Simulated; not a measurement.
# Timings for K2Ta: PBE and r²SCAN

The system is a crystal of composition K2Ta. A run at the r²SCAN level (6 atoms, 8×8×8 k mesh) needed 32 s, on 1 thread of an Intel Xeon 6975P-C (Granite Rapids). Every run below took under five minutes.

Cell: 6 atoms, space group I4/mcm, edges of 7.477 Å, angles of 96.5°, 96.5° and 140.8°, 41.49 Å³ per atom. Single points with forces and stress, computed with an electronic-structure code. Settings: an 8×8×8 k mesh; no spin polarisation. Each run used 1 thread of an Intel Xeon 6975P-C (Granite Rapids).

| Method | Basis | Gap (eV) | Pressure (GPa) | Largest force (eV/Å) | Wall time | Notes |
| --- | --- | --- | --- | --- | --- | --- |
| PBE | PAW, 420 eV | none | 0.0 | 0.000 | 85 s | also bands on a path, DOS, Bader charges and populations |
| r²SCAN | PAW, 500 eV | none | −0.4 | 0.050 | 32 s |  |

No ratio is drawn from the two times, since the runs differ in settings.

The r²SCAN run was launched with `dft run input.yaml --threads 1 --pin off --max-ram 2560MiB --backend cpu --events-out ev --progress --plain --runs-dir out`.

Each time is the wall time of a single run on a shared host, where other jobs can slow it. The times of the program are those of a development build of December 2026. Results belong to these settings; their convergence is not shown here.
